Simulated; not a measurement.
# The cost of calculations on CH2AgBrSi

CH2AgBrSi has 6 atoms, and is taken here as neutral and with spin multiplicity 1. A run at the r²SCAN-D4/def2-SVP level (105 basis functions) took 2.4 s, on 2 threads of an Arm Neoverse V1.

Neighbour distances include: Ag–Si 2.45 Å, C–Br 1.93 Å, Si–C 1.78 Å, Ag–H 1.58 Å. Single points, run with an electronic-structure code. Each run used 2 threads of an Arm Neoverse V1.
- r²SCAN-D4 (def2-SVP, 105 functions; no search from other starts; core potential): 2.4 s; energy −3049.37203 hartree
- HF (STO-3G, 61 functions): 1.5 s; energy −8015.21778 hartree

No cost ratio is given, since the runs differ in settings.

The r²SCAN-D4/def2-SVP run was launched with `dft run input.yaml --threads 2 --pin off --max-ram 4350MiB --events-out events.jsonl --progress --plain --runs-dir runs`.

Times are wall-clock times, each measured once on a shared host, where other jobs can slow it. The times of the program are those of a development build of December 2026. Unless noted, its times include a search for a lower state from other starts. Results belong to these settings; their convergence is not shown here.
